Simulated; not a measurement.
# Hf7BO15 at 3 levels of theory: results, times and hardware

The system is a supercell of composition Hf7BO15 with a charge of +1 per cell. A run at the HSE06 level (23 atoms, 1×1×1 shifted k mesh) needed 6.3 s, on one NVIDIA H100 GPU and 2 threads of an AMD EPYC 7R13 (Zen 3), building on an earlier run.

Cell: 23 atoms, edges of 7.471, 6.784 and 7.336 Å, angles of 63.8°, 65.7° and 61.7°, 12.35 Å³ per atom. Single points with forces, computed with an electronic-structure code. Settings: a 1×1×1 shifted k mesh; no spin polarisation. Hardware for each run: one NVIDIA H100 GPU and 2 threads of an AMD EPYC 7R13 (Zen 3).
- PBE (plane waves to 550 eV with PAW (an earlier set)): 1.8 s; gap 3.99 eV, largest force 0.015 eV/Å
- r²SCAN (plane waves to 500 eV with PAW (an earlier set)): 1.9 s; gap 4.39 eV, largest force 0.287 eV/Å
- HSE06 (plane waves to 420 eV with PAW (an earlier set); started from an earlier run; also populations and analysis of states): 6.3 s; gap 5.57 eV, largest force 0.497 eV/Å

No ratio to PBE is drawn for r²SCAN or HSE06, since the runs differ in settings.

Times are wall-clock times, each measured once on a host shared with other jobs, which makes it rough. Other jobs may have used the GPU too. The program was a development build of December 2026, and later builds may differ in speed. Gaps lie between the cell's highest filled and lowest empty level on the k mesh. The 1×1×1 mesh is coarse, and a denser one would cost more. Results belong to these settings; their convergence is not shown here.
